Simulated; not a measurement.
# GaAlPH: results and run times by method

GaAlPH has 4 atoms, and is taken here as neutral and with spin multiplicity 1. A run at the MRCISD+Q(8,8)/cc-pVDZ level (68 basis functions) took 85 s, on 1 thread of an Arm Neoverse N1. Every run below took under five minutes.

Neighbour distances: Ga–Al 2.64 Å, Al–P 2.18 Å, Al–H 1.72 Å. Single points, run with an electronic-structure code. Hardware for each run: 1 thread of an Arm Neoverse N1.

| Method | Basis | Energy (hartree) | Correlation energy (hartree) | Wall time | Notes |
| --- | --- | --- | --- | --- | --- |
| PBE | cc-pVDZ (68 functions) | −2508.54684 | – | 33 s | unrestricted |
| r²SCAN | cc-pVDZ (68 functions) | −2509.05934 | – | 67 s | unrestricted |
| HF | cc-pVDZ (68 functions) | −2506.39619 | – | 36 s | unrestricted |
| B3LYP | cc-pVDZ (68 functions) | −2509.21540 | – | 31 s | unrestricted |
| PBE0 | cc-pVDZ (68 functions) | −2508.62911 | – | 36 s | unrestricted |
| ωB97M-V | cc-pVDZ (68 functions) | −2508.97459 | – | 2.6 min | unrestricted |
| PBE-QIDH | cc-pVDZ (68 functions) | −2508.02469 | – | 53 s | 24 frozen orbitals; unrestricted |
| MP2 | 6-31G (57 functions) | −2506.28548 | −0.25591 | 20 s | 19 frozen orbitals; unrestricted |
| RPA@PBE | cc-pVDZ (68 functions) | −2506.74747 | −0.41386 | 43 s | 24 frozen orbitals; unrestricted |
| MRCISD+Q(8,8) | cc-pVDZ (68 functions) | −2506.64146 | – | 85 s | frozen core |

No ratio to PBE/cc-pVDZ is drawn for the higher levels, because of different settings or searches for a lower state. ⟨S²⟩ of the unrestricted determinant reaches 1.70, against 0.00 for a pure spin state.

The MRCISD+Q(8,8)/cc-pVDZ run was launched with `dft run in.yaml --threads 1 --pin off --events-out ev --progress --plain --max-ram 2393MiB`.

Each time is the wall time of a single run on a shared host, where other jobs can slow it. The program was a development build of December 2026, and later builds may differ in speed. Unless noted, its times include a search for a lower state from other starts. The results hold for the settings shown, and need not be converged.
